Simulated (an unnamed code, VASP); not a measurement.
# Al31GeO48 at 3 levels of theory: results, times and hardware

The system is a supercell of composition Al31GeO48 with a charge of −1 per cell. A run at the HSE06 level (80 atoms, 1×1×1 k mesh) took 64 s in the unnamed code, on 8 threads of an Arm Neoverse V1, building on an earlier run.

Cell: 80 atoms, edges of 10.361 Å, angles of 55.3°, 8.76 Å³ per atom. Single points with forces, computed with the unnamed code. Settings: no spin polarisation. Each run used 8 threads of an Arm Neoverse V1.
- PBE (plane waves to 420 eV with PAW (an earlier set); 2×2×2 shifted mesh; started from an earlier run; also populations and analysis of states): 42 s; gap 2.97 eV, largest force 0.160 eV/Å
- r²SCAN (plane waves to 500 eV with PAW (an earlier set); 1×1×1 mesh): 8.8 s; gap 3.49 eV, largest force 0.145 eV/Å
- HSE06 (plane waves to 420 eV with PAW (an earlier set); 1×1×1 mesh; started from an earlier run; also populations and analysis of states): 64 s; gap 4.18 eV, largest force 0.182 eV/Å

No ratio to PBE is drawn for r²SCAN or HSE06, since the runs differ in settings.

The cell is the same as above. Single points with forces, stress and fields on a grid, run with VASP 6.6.1. Settings: a 1×1×1 k mesh; no spin polarisation.
- PBE (plane waves to 520 eV with PAW (Al, Ge_d, O)): largest force 0.046 eV/Å
- r²SCAN (plane waves to 580 eV with PAW (Al, Ge_d, O)): largest force 0.162 eV/Å

The HSE06 run was launched with `dft run input.yaml --threads 8 --pin off --max-ram 19783MiB --backend cpu --events-out ev --progress --plain --runs-dir out`.

Times are wall-clock times, each measured once on a shared host, where other jobs can slow it. The unnamed code was a development build of December 2026, and later builds may differ in speed. Gaps lie between the cell's highest filled and lowest empty level on the k mesh. The 1×1×1 mesh is coarse, and a denser one would cost more. The results hold for the settings shown, and need not be converged.
